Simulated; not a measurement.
# C2H2Al at 3 levels of theory: results, times and hardware

C2H2Al (SMILES C#[C][AlH+]) has 5 atoms, and is taken here with a charge of +1 and with spin multiplicity 1. A run at the CCSD(T)/def2-TZVPP level (132 basis functions) needed 12 s, on 1 thread of an AMD EPYC (Zen 3). Every run below took under a minute.

Neighbour distances: Al–C 1.83 Å, C–C 1.22 Å, Al–H 1.55 Å, C–H 1.08 Å. Single points, computed with an electronic-structure code. Each run used 1 thread of an AMD EPYC (Zen 3).
- PBE0 (def2-TZVPD, 135 functions; also forces): 6.6 s; energy −319.29256 hartree, HOMO–LUMO gap 6.33 eV
- CCSD(T) (def2-TZVPP, 132 functions; 7 frozen orbitals): 12 s; energy −318.90368 hartree, correlation energy −0.38394 hartree

No cost ratio is given, since the runs differ in settings.

Another geometry was used too. Neighbour distances: Al–C 1.88 Å, C–C 1.22 Å, Al–H 1.54 Å, C–H 1.06 Å. Single point, run with an electronic-structure code. Settings: def2-SVP (56 functions); no search from other starts. r²SCAN-D4 took 2.1 s on 1 thread of an AMD EPYC (Zen 3). Result: energy −319.25729 hartree.

The CCSD(T)/def2-TZVPP run was launched with `dft run input.yaml --threads 1 --pin off --max-ram 2610MiB --events-out events.jsonl --progress --plain --runs-dir runs`.

Times are wall-clock times, each measured once on a shared host, where other jobs can slow it. The times of the program are those of a development build of December 2026. Unless noted, its times include a search for a lower state from other starts. The results hold for the settings shown, and need not be converged.
